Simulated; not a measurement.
SiPNH5O at 2 levels of theory: results, times and hardware

SiPNH5O (SMILES NP[SiH2][O]) has 9 atoms, and is taken here as neutral and with spin multiplicity 2. A run at the r²SCAN-D4/def2-SVP level (89 basis functions) took 2.9 s, on 2 threads of an Arm Neoverse V1. Every run below took under ten seconds.

Neighbour distances include: Si–P 2.59 Å, P–N 1.67 Å, Si–O 1.52 Å, P–H 1.40 Å. Single points, computed with an electronic-structure code. Settings: unrestricted. Hardware for each run: 2 threads of an Arm Neoverse V1.

Method     Basis                    Energy (hartree)  Wall time  Notes
r²SCAN-D4  def2-SVP (89 functions)  −763.37054        2.9 s      no search from other starts
HF         STO-3G (33 functions)    −752.91123        0.38 s

No ratio is drawn from the two times, since the runs differ in settings. ⟨S²⟩ of the unrestricted determinant reaches 0.98, against 0.75 for a pure spin state.

The r²SCAN-D4/def2-SVP run was launched with:
    dft run input.yaml --threads 2 --pin off --max-ram 4350MiB --events-out events.jsonl --progress --plain --runs-dir runs

Each time is the wall time of a single run on a shared host, where other jobs can slow it. The program was a development build of December 2026, and later builds may differ in speed. Unless noted, its times include a search for a lower state from other starts. The results hold for the settings shown, and need not be converged.
